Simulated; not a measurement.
# The cost of calculations on C6H9F

C6H9F (SMILES CC=CC1(F)CC1) has 16 atoms, and is taken here as neutral and with spin multiplicity 1. A run at the r²SCAN-D4/def2-SVP level (143 basis functions) took 1.8 s, on 4 threads of an Arm Neoverse V1. Every run below took under ten seconds.

Neighbour distances: C–F 1.37 Å, C–C 1.33 to 1.50 Å, C–H 1.08 to 1.09 Å. Single points, computed with an electronic-structure code. Each run used 4 threads of an Arm Neoverse V1.

| Method | Basis | Energy (hartree) | Wall time | Notes |
| --- | --- | --- | --- | --- |
| r²SCAN-D4 | def2-SVP (143 functions) | −333.40953 | 1.8 s | no search from other starts |
| HF | STO-3G (44 functions) | −327.64203 | 0.18 s |  |

No cost ratio is given, since the runs differ in settings.

The r²SCAN-D4/def2-SVP run was launched with `dft run input.yaml --threads 4 --pin off --max-ram 7830MiB --events-out events.jsonl --progress --plain --runs-dir runs`.

Times are wall-clock times, each measured once on a shared host, where other jobs can slow it. The times of the program are those of a development build of December 2026. Unless noted, its times include a search for a lower state from other starts. The results hold for the settings shown, and need not be converged.
